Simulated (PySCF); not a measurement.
# C8H25AlN2 at 2 levels of theory: results, times and hardware

C8H25AlN2 (SMILES CC[N+](C)(C)[AlH3-2][N+](C)(C)CC) has 36 atoms, and is taken here as neutral and with spin multiplicity 1. An NMR calculation at the B3LYP/pcSseg-1 level (319 basis functions) needed 1.9 min in PySCF, on 1 thread of an Arm Neoverse V1. Every run below took under five minutes.

Neighbour distances include: Al–N 2.21 to 2.22 Å, C–N 1.46 to 1.47 Å, C–C 1.51 to 1.52 Å, Al–H 1.62 to 1.63 Å. NMR calculations, computed with PySCF 2.14.0 (with in-house routines). Settings: pcSseg-1 (319 functions); density fitting. Each run used 1 thread of an Arm Neoverse V1.

| Method | Mean C shielding (ppm) | Mean H shielding (ppm) | HOMO–LUMO gap (eV) | Wall time | Notes |
| --- | --- | --- | --- | --- | --- |
| B3LYP | 141.6 | 29.27 | 7.61 | 1.9 min |  |
| PBE0 | 147.5 | 29.16 | 8.11 | 2.4 min | also fields on a grid |

No cost ratio is given, since the runs differ in settings.

Times are wall-clock times, each measured once on a host shared with other jobs, which makes it rough. The results hold for the settings shown, and need not be converged.
